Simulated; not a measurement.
# The cost of calculations on RuAl3

RuAl3 has 4 atoms, and is taken here with a charge of −1 and with spin multiplicity 3, which need not be its ground state. A run at the PBE0-D4/def2-TZVPD level (169 basis functions) needed 17 s, on 4 threads of an Arm Neoverse V1. Every run below took under a minute.

Neighbour distances: Ru–Al 2.28 Å. Single points, computed with an electronic-structure code. Settings: def2-TZVPD (169 functions); unrestricted; no search from other starts; core potential. Hardware for each run: 4 threads of an Arm Neoverse V1.

| Method | Energy (hartree) | Wall time | Notes |
| --- | --- | --- | --- |
| PBE-D4 | −821.92626 | 6.0 s | started from an earlier run |
| r²SCAN-D4 | −822.23270 | 24 s | started from an earlier run |
| PBE0-D4 | −821.91512 | 17 s |  |

No ratio to PBE-D4 is drawn for r²SCAN-D4 or PBE0-D4, because of different settings or a start from an earlier run. The highest filled level lies above zero in at least one run, where the extra charge is then held only by the finite basis.

The PBE0-D4 run was launched with `dft run in.yaml --threads 4 --pin off --events-out ev --progress --plain --max-ram 3916MiB`.

Each time is the wall time of a single run on a host shared with other jobs, which makes it rough. The times of the program are those of a development build of December 2026. The results hold for the settings shown, and need not be converged.
